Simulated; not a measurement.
# LuAu2In2Si: results and run times by method

The system is a crystal of composition LuAu2In2Si. A run at the r²SCAN level (6 atoms, 8×8×4 k mesh) finished in 30 s, on 1 thread of an AMD EPYC 9R45 (Zen 5). Every run below took under five minutes.

Cell: 6 atoms, space group P-4m2, edges of 4.138, 4.138 and 7.556 Å, angles of 90°, 21.57 Å³ per atom. Single points with forces and stress, computed with an electronic-structure code. Settings: an 8×8×4 k mesh; no spin polarisation. Hardware for each run: 1 thread of an AMD EPYC 9R45 (Zen 5).

| Method | Basis | Gap (eV) | Pressure (GPa) | Largest force (eV/Å) | Wall time | Notes |
| --- | --- | --- | --- | --- | --- | --- |
| PBE | PAW, 420 eV | none | 0.0 | 0.001 | 92 s | also bands on a path, DOS, Bader charges, populations and fields on a grid |
| r²SCAN | PAW, 500 eV | none | −2.4 | 0.067 | 30 s |  |

No ratio is drawn from the two times, since the runs differ in settings.

The r²SCAN run was launched with `dft run input.yaml --threads 1 --pin off --max-ram 2560MiB --backend cpu --events-out ev --progress --plain --runs-dir out`.

Times are wall-clock times, each measured once on a shared host, where other jobs can slow it. The times of the program are those of a development build of December 2026. Results belong to these settings; their convergence is not shown here.
